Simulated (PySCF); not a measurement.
# Timings for C4H: M06-2X and ωB97X

C4H has 5 atoms, and is taken here with a charge of +1 and with spin multiplicity 3, which need not be its ground state. A run at the ωB97X-D3(BJ)/def2-TZVP level (130 basis functions) needed 5.8 s in PySCF, on 1 thread of an Arm Neoverse V1. Every run below took under a minute.

Neighbour distances: C–C 1.26 to 1.33 Å, C–H 1.09 Å. Single point, computed with PySCF 2.14.0 (with in-house routines). Settings: def2-TZVP (130 functions); unrestricted; density fitting. ωB97X-D3(BJ) took 5.8 s on 1 thread of an Arm Neoverse V1. Result: energy −152.50479 hartree.

Another geometry was used too. Neighbour distances: C–C 1.23 to 1.34 Å, C–H 1.07 Å. Single point, computed with PySCF 2.14.0 (with in-house routines). Settings: def2-TZVP (130 functions); unrestricted; density fitting. M06-2X took 46 s on 1 thread of an Intel Xeon at 2.5 GHz. Result: energy −152.37444 hartree.

Each time is the wall time of a single run on a host shared with other jobs, which makes it rough. The results hold for the settings shown, and need not be converged.
